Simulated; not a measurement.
# How long does r²SCAN take for CH3CaP?

CH3CaP has 6 atoms, and is taken here as neutral and with spin multiplicity 1. A run at the r²SCAN-D4/def2-SVP level (71 basis functions) needed 3.3 s, on 1 thread of an Arm Neoverse V1. Every run below took under ten seconds.

Neighbour distances: Ca–P 2.63 Å, C–P 1.69 Å, P–H 1.43 Å, C–H 1.08 Å. Single points, run with an electronic-structure code. Each one ran with 1 thread of an Arm Neoverse V1.
- r²SCAN-D4 (def2-SVP, 71 functions; no search from other starts): 3.3 s; energy −1058.45110 hartree
- HF (STO-3G, 30 functions): 0.18 s; energy −1045.93860 hartree

No cost ratio is given, since the runs differ in settings.

The r²SCAN-D4/def2-SVP run was launched with `dft run input.yaml --threads 1 --pin off --max-ram 2610MiB --events-out events.jsonl --progress --plain --runs-dir runs`.

Each time is the wall time of a single run on a shared host, where other jobs can slow it. The times of the program are those of a development build of December 2026. Unless noted, its times include a search for a lower state from other starts. The results hold for the settings shown, and need not be converged.
